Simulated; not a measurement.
# What PBE and MP2 cost for La5

La5 has 5 atoms, and is taken here with a charge of +1 and with spin multiplicity 5, which need not be its ground state. A run at the MP2/def2-TZVP level (200 basis functions) needed 31 s, on 4 threads of an AMD EPYC 7B13 (Zen 3), building on an earlier run. Every run below took under five minutes.

Neighbour distances: La–La 3.36 to 3.63 Å. Single points, run with an electronic-structure code. Settings: def2-TZVP (200 functions); unrestricted; no search from other starts; core potential; started from an earlier run. Hardware for each run: 4 threads of an AMD EPYC 7B13 (Zen 3).
- PBE-D4: 13 s; energy −157.71914 hartree
- r²SCAN-D4: 73 s; energy −157.66867 hartree
- LC-ωPBE: 78 s; energy −157.56250 hartree
- PBE0-D4: 41 s; energy −157.57994 hartree
- r²SCAN0-D4: 3.0 min; energy −157.50479 hartree
- MP2 (no frozen orbitals): 31 s; energy −156.48502 hartree, correlation energy −1.06910 hartree

No ratio to PBE-D4 is drawn for the higher levels, because of a start from an earlier run. ⟨S²⟩ of the unrestricted determinant reaches 9.01, against 6.00 for a pure spin state.

The MP2 run was launched with `dft run in.yaml --threads 4 --pin off --events-out ev --progress --plain --max-ram 4787MiB`.

Times are wall-clock times, each measured once on a shared host, where other jobs can slow it. The program was a development build of December 2026, and later builds may differ in speed. The results hold for the settings shown, and need not be converged.
